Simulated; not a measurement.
# What PBE and B3LYP cost for C3H5NO

C3H5NO (SMILES C=CC#N.O) has 10 atoms, and is taken here as neutral and with spin multiplicity 1. A geometry optimisation at the B3LYP-D4/def2-TZVPP level (225 basis functions) needed 68 s, on 4 threads of an Intel Xeon Platinum 8488C (Sapphire Rapids). Every run below took under five minutes.

Neighbour distances at the start: C–N 1.18 Å, C–C 1.35 to 1.43 Å, O–H 0.98 Å, C–H 1.10 Å. No bond of normal length joins C3H3N and H2O, which come within 2.24 Å. Geometry optimisations, computed with an electronic-structure code.
- PBE-D4 (def2-SVP, 95 functions): 11 s on 4 threads of an Arm Neoverse V1; energy −246.78038 hartree, dipole 2.70 D
- r²SCAN-D4 (def2-TZVPP, 225 functions): 67 s on 4 threads of an Intel Xeon Platinum 8488C (Sapphire Rapids); energy −247.22638 hartree, dipole 2.45 D
- HF (6-31G*, 85 functions): 11 s on 4 threads of an Arm Neoverse V1; energy −245.78714 hartree, dipole 2.98 D
- B3LYP-D4 (def2-TZVPP, 225 functions): 68 s on 4 threads of an Intel Xeon Platinum 8488C (Sapphire Rapids); energy −247.38548 hartree, dipole 2.49 D
- PBE0-D4 (def2-TZVPP, 225 functions): 55 s on 4 threads of an Intel Xeon Platinum 8488C (Sapphire Rapids); energy −247.07924 hartree, dipole 2.71 D

No ratio to PBE-D4/def2-SVP is drawn for r²SCAN-D4/def2-TZVPP, B3LYP-D4/def2-TZVPP or PBE0-D4/def2-TZVPP, since the runs differ in hardware and settings.

The B3LYP-D4/def2-TZVPP run was launched with `dft run input.yaml --threads 4 --pin off --max-ram 10240MiB --backend cpu --events-out ev --progress --plain --runs-dir out`.

Each time is the wall time of a single run on a host shared with other jobs, which makes it rough. The program was a development build of December 2026, and later builds may differ in speed. Unless noted, its times include a search for a lower state from other starts. Results belong to these settings; their convergence is not shown here.
